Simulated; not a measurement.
# The cost of calculations on AlSiNH7

AlSiNH7 (SMILES [NH3+][SiH2][AlH2]) has 10 atoms, and is taken here with a charge of +1 and with spin multiplicity 1. A run at the CCSD(T)/def2-TZVPP level (213 basis functions) needed 48 s, on 2 threads of an Arm Neoverse V2. Every run below took under a minute.

Neighbour distances include: Al–Si 2.53 Å, Si–N 1.93 Å, Si–H 1.48 Å, Al–H 1.57 Å. Single points, computed with an electronic-structure code. Settings: def2-TZVPP (213 functions). Each run used 2 threads of an Arm Neoverse V2.

| Method | Energy (hartree) | Correlation energy (hartree) | HOMO–LUMO gap (eV) | Wall time | Notes |
| --- | --- | --- | --- | --- | --- |
| PBE-D4 | −590.31037 | – | – | 2.1 s |  |
| r²SCAN-D4 | −590.58376 | – | – | 4.6 s |  |
| B3LYP-D4 | −590.73598 | – | – | 2.7 s |  |
| PBE0-D4 | −590.37257 | – | 5.55 | 3.1 s |  |
| ωB97M-V | −590.59295 | – | – | 9.5 s |  |
| CCSD(T) | −589.68131 | −0.48184 | – | 48 s | 11 frozen orbitals |

On like hardware and at like settings, r²SCAN-D4 took about 2.2 times as long as PBE-D4, ωB97M-V about 4.6 times and CCSD(T) about 23 times.

The CCSD(T) run was launched with `dft run in.yaml --threads 2 --pin off --events-out ev --progress --plain --max-ram 4352MiB`.

Times are wall-clock times, each measured once on a host shared with other jobs, which makes it rough. The times of the program are those of a development build of December 2026. Unless noted, its times include a search for a lower state from other starts. The results hold for the settings shown, and need not be converged.
